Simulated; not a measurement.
# Timings for SnH5OF: PBE and PBE0

SnH5OF has 8 atoms, and is taken here as neutral and with spin multiplicity 1. A geometry optimisation at the PBE0/def2-SVP level (79 basis functions) finished in 38 s, on 1 thread of an Arm Neoverse N1. Every run below took under a minute.

Neighbour distances at the start: Sn–F 1.91 Å, Sn–H 1.70 to 1.71 Å, O–H 0.97 to 0.98 Å. No bond of normal length joins SnH3F and H2O, which come within 2.12 Å. Geometry optimisation, computed with an electronic-structure code. Settings: def2-SVP (79 functions); core potential. PBE0 took 38 s on 1 thread of an Arm Neoverse N1. Result: energy −392.05256 hartree, dipole 1.97 D.

Neighbour distances at the start: Sn–F 1.92 Å, Sn–H 1.72 to 1.73 Å, O–H 0.98 to 0.99 Å. No bond of normal length joins SnH3F and H2O, which come within 2.11 Å. Geometry optimisation, run with an electronic-structure code. Settings: def2-SVP (79 functions); core potential. PBE-D4 took 14 s on 1 thread of an Arm Neoverse V2. Result: energy −392.04125 hartree, dipole 1.85 D.

The PBE0 run was launched with `dft run input.yaml --threads 1 --pin off --max-ram 2048MiB --backend cpu --events-out ev --progress --plain --runs-dir out`.

Times are wall-clock times, each measured once on a shared host, where other jobs can slow it. The program was a development build of December 2026, and later builds may differ in speed. Unless noted, its times include a search for a lower state from other starts. The results hold for the settings shown, and need not be converged.
